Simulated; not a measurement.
# How long does CCSD(T) take for C3H5I?

C3H5I (SMILES CC=CI) has 9 atoms, and is taken here as neutral and with spin multiplicity 1. A run at the CCSD(T)/def2-TZVPP level (213 basis functions) finished in 2.0 min, on 4 threads of an Arm Neoverse V1.

Neighbour distances: C–I 2.08 Å, C–C 1.32 to 1.49 Å, C–H 1.08 to 1.09 Å. Single points, run with an electronic-structure code. Settings: core potential. Hardware for each run: 4 threads of an Arm Neoverse V1.

| Method | Basis | Energy (hartree) | Correlation energy (hartree) | HOMO–LUMO gap (eV) | Dipole (D) | Wall time | Notes |
| --- | --- | --- | --- | --- | --- | --- | --- |
| BLYP-D4 | def2-TZVPP (213 functions) | −414.95597 | – | 4.24 | – | 1.6 s |  |
| revPBE-D4 | def2-TZVPP (213 functions) | −415.08488 | – | 4.34 | – | 1.6 s |  |
| B97M-V | def2-TZVPP (213 functions) | −415.04511 | – | 4.81 | – | 8.0 s |  |
| r²SCAN-D4 | def2-TZVPP (213 functions) | −415.09896 | – | 4.78 | 2.00 | 4.1 s | also forces |
| BHLYP-D4 | def2-TZVPP (213 functions) | −414.93891 | – | 8.16 | – | 3.2 s |  |
| HSE06-D4 | def2-TZVPP (213 functions) | −414.91891 | – | 5.53 | – | 2.6 s |  |
| PBE0-D4 | def2-TZVPP (213 functions) | −414.92804 | – | 6.30 | – | 2.4 s |  |
| PBE-QIDH | def2-TZVPP (213 functions) | −414.75144 | – | – | – | 4.9 s | 7 frozen orbitals |
| MP2 | def2-QZVPP (403 functions) | −414.40189 | −1.20062 | – | – | 16 s | 7 frozen orbitals |
| RPA@PBE | def2-TZVPP (213 functions) | −414.60416 | −1.44873 | – | – | 5.5 s | 7 frozen orbitals |
| CCSD(T) | def2-TZVPP (213 functions) | −414.22545 | −1.03088 | – | – | 2.0 min | 7 frozen orbitals |

At the same numerical settings on the same kind of machine, PBE-QIDH/def2-TZVPP took about 3.0 times as long as BLYP-D4/def2-TZVPP, RPA@PBE/def2-TZVPP about 3.3 times and CCSD(T)/def2-TZVPP about 74 times. No ratio to BLYP-D4/def2-TZVPP is drawn for r²SCAN-D4/def2-TZVPP or MP2/def2-QZVPP, since the runs differ in settings.

The CCSD(T)/def2-TZVPP run was launched with `dft run in.yaml --threads 4 --pin off --events-out ev --progress --plain --max-ram 10444MiB`.

Each time is the wall time of a single run on a shared host, where other jobs can slow it. The program was a development build of December 2026, and later builds may differ in speed. Unless noted, its times include a search for a lower state from other starts. Results belong to these settings; their convergence is not shown here.
